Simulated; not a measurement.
# How long does r²SCAN take for Sr2H3I?

The system is a crystal of composition Sr2H3I. A relaxation of cell and atoms at the r²SCAN+rVV10 level (6 atoms, 6×6×6 k mesh) needed 2.8 min, on 2 threads of an Arm Neoverse N1. Every run below took under five minutes.

Starting cell: 6 atoms, space group R-3m, edges of 7.639 Å, angles of 42.1°, 30.18 Å³ per atom. Relaxation of cell and atoms, run with an electronic-structure code. Settings: plane waves to 500 eV with PAW; a 6×6×6 k mesh; no spin polarisation. r²SCAN+rVV10 took 2.8 min on 2 threads of an Arm Neoverse N1. Result: relaxed volume 30.83 Å³/atom, gap 1.90 eV.

Starting cell: 6 atoms, space group P1, edges of 7.591, 7.591 and 7.525 Å, angles of 43.1°, 42.1° and 43°, 30.15 Å³ per atom. Relaxation of cell and atoms, computed with an electronic-structure code. Settings: plane waves to 420 eV with PAW; a 4×4×4 k mesh; no spin polarisation. PBEsol took 4.1 min on 2 threads of an Arm Neoverse N1. Result: relaxed volume 18.96 Å³/atom, gap 1.90 eV.

The r²SCAN+rVV10 run was launched with `dft run input.yaml --threads 2 --pin off --max-ram 2211MiB --backend cpu --events-out ev --progress --plain --runs-dir out`.

Each time is the wall time of a single run on a shared host, where other jobs can slow it. The program was a development build of December 2026, and later builds may differ in speed. Gaps are read on the k mesh, which can miss the band edges. Results belong to these settings; their convergence is not shown here.
